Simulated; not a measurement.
Rb2TeCl6: results and run times by method

The system is a crystal of composition Rb2TeCl6. A relaxation of cell and atoms at the r²SCAN level (9 atoms, 4×4×4 k mesh) needed 33 s, on 1 thread of an Intel Xeon 6975P-C (Granite Rapids). Every run below took under a minute.

Starting cell: 9 atoms, space group Fm-3m, edges of 7.273 Å, angles of 60°, 30.23 Å³ per atom. Relaxations of cell and atoms, run with an electronic-structure code. Settings: a 4×4×4 k mesh; no spin polarisation.

Method  Basis        Relaxed volume (Å³/atom)  Gap (eV)  Wall time  Hardware
PBE     PAW, 420 eV  32.79                     2.65      37 s       1 thread, Arm Neoverse V1
r²SCAN  PAW, 500 eV  30.35                     2.76      33 s       1 thread, Intel Xeon 6975P-C (Granite Rapids)

No ratio is drawn from the two times, since the runs differ in hardware and settings.

The r²SCAN run was launched with:
    dft run input.yaml --threads 1 --pin off --max-ram 2560MiB --backend cpu --events-out ev --progress --plain --runs-dir out

Times are wall-clock times, each measured once on a host shared with other jobs, which makes it rough. The times of the program are those of a development build of December 2026. Gaps are read on the k mesh, which can miss the band edges. Results belong to these settings; their convergence is not shown here.
